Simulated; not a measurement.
# BSi96C95: results and run times by method

The system is a supercell of composition BSi96C95. A run at the HSE06 level (192 atoms, 1×1×1 shifted k mesh) took 2.7 min, on one NVIDIA H100 GPU and 11 threads of an AMD EPYC 7R13 (Zen 3).

Cell: 192 atoms, edges of 12.312, 15.994 and 10.076 Å, angles of 90°, 10.33 Å³ per atom. Single points with forces, populations and analysis of states, run with an electronic-structure code. Settings: a 1×1×1 shifted k mesh; spin-polarised; symmetry off. Hardware for each run: one NVIDIA H100 GPU and 11 threads of an AMD EPYC 7R13 (Zen 3).
- r²SCAN (plane waves to 500 eV with PAW): 17 s; gap 0.30 eV, largest force 0.235 eV/Å, net moment 1.00 μB
- HSE06 (plane waves to 420 eV with PAW): 2.7 min; largest force 0.717 eV/Å

No cost ratio is given, since the runs differ in settings. At one k point in this cell, the results of HSE06 may be off.

The HSE06 run was launched with `dft run in.yaml --threads 11 --pin off --max-ram 102600MiB --runs-dir r --events-out ev --progress --plain --backend cuda --devices 0, --max-vram 75GiB`.

Times are wall-clock times, each measured once on a host shared with other jobs, which makes it rough. Other jobs may have used the GPU too. The program was a development build of December 2026, and later builds may differ in speed. With spin, its times can include a search for a lower state. Gaps lie between the cell's highest filled and lowest empty level on the k mesh. Results belong to these settings; their convergence is not shown here.
